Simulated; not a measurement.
# Si30Sb2 at 3 levels of theory: results, times and hardware

The system is a supercell of composition Si30Sb2 with a charge of +1 per cell. A run at the HSE06 level (32 atoms, 1×1×1 shifted k mesh) needed 29 s, on 8 threads of an Intel Xeon 6975P-C (Granite Rapids), building on an earlier run. Every run below took under a minute.

Cell: 32 atoms, edges of 9.474 Å, angles of 109.5°, 20.46 Å³ per atom. Single points with forces, run with an electronic-structure code. Settings: a 1×1×1 shifted k mesh; spin-polarised; total moment held. Each one ran with 8 threads of an Intel Xeon 6975P-C (Granite Rapids).

| Method | Basis | Gap (eV) | Largest force (eV/Å) | Net moment (μB) | Wall time | Notes |
| --- | --- | --- | --- | --- | --- | --- |
| PBE | PAW (an earlier set), 550 eV | 0.14 | 0.024 | 1.00 | 3.9 s |  |
| r²SCAN | PAW (an earlier set), 500 eV | 0.21 | 0.120 | 1.00 | 6.4 s |  |
| HSE06 | PAW (an earlier set), 420 eV | – | 0.142 | – | 29 s | started from an earlier run; also populations, field gradients and analysis of states |

No ratio to PBE is drawn for r²SCAN or HSE06, since the runs differ in settings. At one k point in this cell, the results of HSE06 may be off.

The HSE06 run was launched with `dft run input.yaml --threads 8 --pin off --max-ram 18841MiB --backend cpu --events-out ev --progress --plain --runs-dir out`.

Each time is the wall time of a single run on a shared host, where other jobs can slow it. The times of the program are those of a development build of December 2026. With spin, its times can include a search for a lower state. Gaps lie between the cell's highest filled and lowest empty level on the k mesh. The 1×1×1 mesh is coarse, and a denser one would cost more. Results belong to these settings; their convergence is not shown here.
